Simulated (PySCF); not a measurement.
# C4H7FSi: results and run times by method

C4H7FSi (SMILES FC1=CC[SiH2]C1) has 13 atoms, and is taken here as neutral and with spin multiplicity 1. A TDDFT calculation at the PBE0/def2-SVPD level (183 basis functions) finished in 20 s in PySCF, on 1 thread of an Arm Neoverse V2. Every run below took under a minute.

Neighbour distances include: Si–C 1.91 Å, C–F 1.36 Å, C–C 1.32 to 1.50 Å, Si–H 1.46 Å. TDDFT calculations with polarisability, computed with PySCF 2.14.0 (with in-house routines). Settings: density fitting. Hardware for each run: 1 thread of an Arm Neoverse V2.

| Method | Basis | Lowest singlet excitation (eV) | HOMO–LUMO gap (eV) | Wall time | Notes |
| --- | --- | --- | --- | --- | --- |
| OPBE | STO-3G (41 functions) | 7.16 | 5.97 | 3.9 s | 3 singlets and 2 triplets; Tamm–Dancoff |
| PBE0 | def2-SVPD (183 functions) | 6.25 | 7.42 | 20 s | 6 singlets and 2 triplets; also fields on a grid |

No ratio is drawn from the two times, since the runs differ in settings.

Times are wall-clock times, each measured once on a host shared with other jobs, which makes it rough. The results hold for the settings shown, and need not be converged.
